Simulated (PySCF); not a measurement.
# Timings for C5H15As: ωB97X-D and PBE0

C5H15As (SMILES C[As](C)(C)(C)C) has 21 atoms, and is taken here as neutral and with spin multiplicity 1. An NMR calculation at the PBE0/pcSseg-1 level (201 basis functions) finished in 36 s in PySCF, on 1 thread of an Arm Neoverse V2. Every run below took under a minute.

Neighbour distances: C–As 1.97 to 2.06 Å, C–H 1.10 Å. NMR calculations, computed with PySCF 2.14.0 (with in-house routines). Settings: pcSseg-1 (201 functions); density fitting. Hardware for each run: 1 thread of an Arm Neoverse V2.

| Method | Mean C shielding (ppm) | Mean H shielding (ppm) | HOMO–LUMO gap (eV) | Wall time | Notes |
| --- | --- | --- | --- | --- | --- |
| PBE0 | 156.5 | 30.46 | 6.52 | 36 s | also field gradients and fields on a grid |
| ωB97X-D | 156.7 | 30.62 | 10.05 | 36 s |  |

No cost ratio is given, since the runs differ in settings.

Times are wall-clock times, each measured once on a host shared with other jobs, which makes it rough. Results belong to these settings; their convergence is not shown here.
